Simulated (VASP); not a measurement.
# LuBr2: results and run times by method

The system is a slab of composition LuBr2. A run at the r²SCAN level (3 atoms, 12×12×1 k mesh) needed 60 min in VASP, with 1 MPI rank on an Intel Xeon Platinum 8559C (Emerald Rapids).

Cell: 3 atoms, edges of 3.722, 3.722 and 32.000 Å, angles of 90°, 90° and 120°. Single points with forces, stress and populations, run with VASP 6.6.1. Settings: a 12×12×1 k mesh; spin-polarised.

| Method | Basis | Gap (eV) | Largest force (eV/Å) | Net moment (μB) | Wall time | Hardware |
| --- | --- | --- | --- | --- | --- | --- |
| PBE-D3(BJ) | PAW (Br, Lu), 520 eV | 0.23 | 0.029 | 1.00 | 16 min | 1 MPI rank, AMD EPYC (Zen 5) |
| r²SCAN | PAW (Br, Lu), 580 eV | 0.60 | 0.005 | 1.00 | 60 min | 1 MPI rank, Intel Xeon Platinum 8559C (Emerald Rapids) |

No cost ratio is given, since the runs differ in hardware and settings. The time of r²SCAN includes a first step with PBE, which took 17 min.

Each step of the r²SCAN run was launched with `mpirun -np 1 vasp_std > vasp.out`.

Times are wall-clock times, each measured once on a host shared with other jobs, which makes it rough. Gaps lie between the cell's highest filled and lowest empty level on the k mesh. The results hold for the settings shown, and need not be converged.
